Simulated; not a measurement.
# How long does HSE06 take for Si12SbO22?

The system is a supercell of composition Si12SbO22. A run at the HSE06 level (35 atoms, 1×1×1 shifted k mesh) finished in 68 s, on one NVIDIA H100 GPU and 4 threads of an AMD EPYC 7R13 (Zen 3). Every run below took under five minutes.

Cell: 35 atoms, edges of 9.902, 9.902 and 5.443 Å, angles of 90°, 90° and 120°, 13.20 Å³ per atom. Single points with forces, populations and analysis of states, computed with an electronic-structure code. Settings: a 1×1×1 shifted k mesh; spin-polarised; symmetry off.
- r²SCAN (plane waves to 500 eV with PAW): 42 s on 4 threads of an AMD EPYC 7R13 (Zen 3); gap 1.42 eV, largest force 0.333 eV/Å, net moment 1.00 μB
- HSE06 (plane waves to 420 eV with PAW): 68 s on one NVIDIA H100 GPU and 4 threads of an AMD EPYC 7R13 (Zen 3); gap 2.02 eV, largest force 0.460 eV/Å, net moment 1.00 μB

No ratio is drawn from the two times, since the runs differ in hardware and settings.

The HSE06 run was launched with `dft run in.yaml --threads 4 --pin off --max-ram 61750MiB --runs-dir r --events-out ev --progress --plain --backend cuda --devices 0, --max-vram 37GiB`.

Each time is the wall time of a single run on a shared host, where other jobs can slow it. Other jobs may have used the GPU too. The times of the program are those of a development build of December 2026. With spin, its times can include a search for a lower state. Gaps lie between the cell's highest filled and lowest empty level on the k mesh. The 1×1×1 mesh is coarse, and a denser one would cost more. Results belong to these settings; their convergence is not shown here.
